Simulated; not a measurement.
# CHBeN at 2 levels of theory: results, times and hardware

CHBeN (SMILES [Be]1[CH]=[N]1) has 4 atoms, and is taken here as neutral and with spin multiplicity 1. A run at the r²SCAN-D4/def2-SVP level (42 basis functions) finished in 2.1 s, on 1 thread of an Intel Xeon at 2.5 GHz (Skylake/Cascade Lake).

Neighbour distances: C–N 1.30 Å, Be–N 1.57 Å, Be–C 1.61 Å, C–H 1.09 Å. Single points, run with an electronic-structure code. Each run used 1 thread of an Intel Xeon at 2.5 GHz (Skylake/Cascade Lake).
- r²SCAN-D4 (def2-SVP, 42 functions; no search from other starts): 2.1 s; energy −107.93415 hartree
- HF (STO-3G, 16 functions): 0.66 s; energy −106.03407 hartree

No cost ratio is given, since the runs differ in settings.

The r²SCAN-D4/def2-SVP run was launched with `dft run input.yaml --threads 1 --pin off --max-ram 2610MiB --events-out events.jsonl --progress --plain --runs-dir runs`.

Times are wall-clock times, each measured once on a shared host, where other jobs can slow it. The times of the program are those of a development build of December 2026. Unless noted, its times include a search for a lower state from other starts. Results belong to these settings; their convergence is not shown here.
